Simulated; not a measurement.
# How long does r²SCAN take for B4C3?

The system is a crystal of composition B4C3. A run at the r²SCAN level (14 atoms, 8×8×8 k mesh) needed 36 s, on 1 thread of an Intel Xeon at 2.5 GHz (Skylake/Cascade Lake). Every run below took under five minutes.

Cell: 14 atoms, space group I-43d, edges of 5.135 Å, angles of 109.5°, 7.45 Å³ per atom. Single points with forces and stress, computed with an electronic-structure code. Settings: an 8×8×8 k mesh; no spin polarisation. Each one ran with 1 thread of an Intel Xeon at 2.5 GHz (Skylake/Cascade Lake).

| Method | Basis | Gap (eV) | Pressure (GPa) | Largest force (eV/Å) | Wall time | Notes |
| --- | --- | --- | --- | --- | --- | --- |
| PBE | PAW, 420 eV | 0.40 | 0.0 | 0.000 | 2.0 min | also bands on a path, DOS, populations and fields on a grid |
| r²SCAN | PAW, 500 eV | 0.67 | −1.8 | 0.022 | 36 s |  |

No cost ratio is given, since the runs differ in settings.

The r²SCAN run was launched with `dft run input.yaml --threads 1 --pin off --max-ram 2560MiB --backend cpu --events-out ev --progress --plain --runs-dir out`.

Times are wall-clock times, each measured once on a shared host, where other jobs can slow it. The times of the program are those of a development build of December 2026. Gaps are read on the k mesh, which can miss the band edges. Results belong to these settings; their convergence is not shown here.
